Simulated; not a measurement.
# Timings for C3H9KN: HF and r²SCAN

C3H9KN has 14 atoms, and is taken here with a charge of +1 and with spin multiplicity 1. A run at the r²SCAN-D4/def2-SVP level (125 basis functions) finished in 1.8 s, on 2 threads of an AMD EPYC 9R45 (Zen 5). Every run below took under ten seconds.

Neighbour distances include: K–N 2.74 Å, K–C 3.17 to 3.20 Å, C–N 1.47 Å, C–C 1.32 Å. Single points, run with an electronic-structure code. Each run used 2 threads of an AMD EPYC 9R45 (Zen 5).

| Method | Basis | Energy (hartree) | Wall time | Notes |
| --- | --- | --- | --- | --- |
| r²SCAN-D4 | def2-SVP (125 functions) | −773.87825 | 1.8 s | no search from other starts |
| HF | STO-3G (42 functions) | −764.19429 | 0.18 s |  |

No cost ratio is given, since the runs differ in settings.

The r²SCAN-D4/def2-SVP run was launched with `dft run input.yaml --threads 2 --pin off --max-ram 4350MiB --events-out events.jsonl --progress --plain --runs-dir runs`.

Times are wall-clock times, each measured once on a host shared with other jobs, which makes it rough. The times of the program are those of a development build of December 2026. Unless noted, its times include a search for a lower state from other starts. Results belong to these settings; their convergence is not shown here.
